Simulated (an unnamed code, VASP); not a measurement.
# What HSE06 cost for Ge17Si7

The system is an interface cell of composition Ge17Si7. A run at the HSE06 level (24 atoms, 4×4×1 k mesh) took 40 s in the unnamed code, on one NVIDIA H100 GPU and 4 threads of an AMD EPYC 7R13 (Zen 3).

Cell: 24 atoms, edges of 3.842, 3.842 and 34.288 Å, angles of 90°. Single point with forces, populations, fields on a grid and analysis of states, computed with the unnamed code. Settings: plane waves to 420 eV with PAW; a 4×4×1 k mesh; no spin polarisation. HSE06 took 40 s on one NVIDIA H100 GPU and 4 threads of an AMD EPYC 7R13 (Zen 3). Result: gap 0.56 eV, largest force 0.016 eV/Å.

The cell is the same as above. Single point with forces, stress and fields on a grid, run with VASP 6.6.1. Settings: plane waves to 410 eV with PAW (Ge_d, Si); a 6×6×1 k mesh; no spin polarisation; PBEsol with 1 MPI rank on an Intel Xeon. Result: gap 0.05 eV, largest force 0.011 eV/Å.

The HSE06 run was launched with `dft run in.yaml --threads 4 --pin off --max-ram 61750MiB --runs-dir r --events-out ev --progress --plain --backend cuda --devices 0, --max-vram 37GiB`.

Each time is the wall time of a single run on a host shared with other jobs, which makes it rough. Other jobs may have used the GPU too. The unnamed code was a development build of December 2026, and later builds may differ in speed. Gaps lie between the cell's highest filled and lowest empty level on the k mesh. Results belong to these settings; their convergence is not shown here.
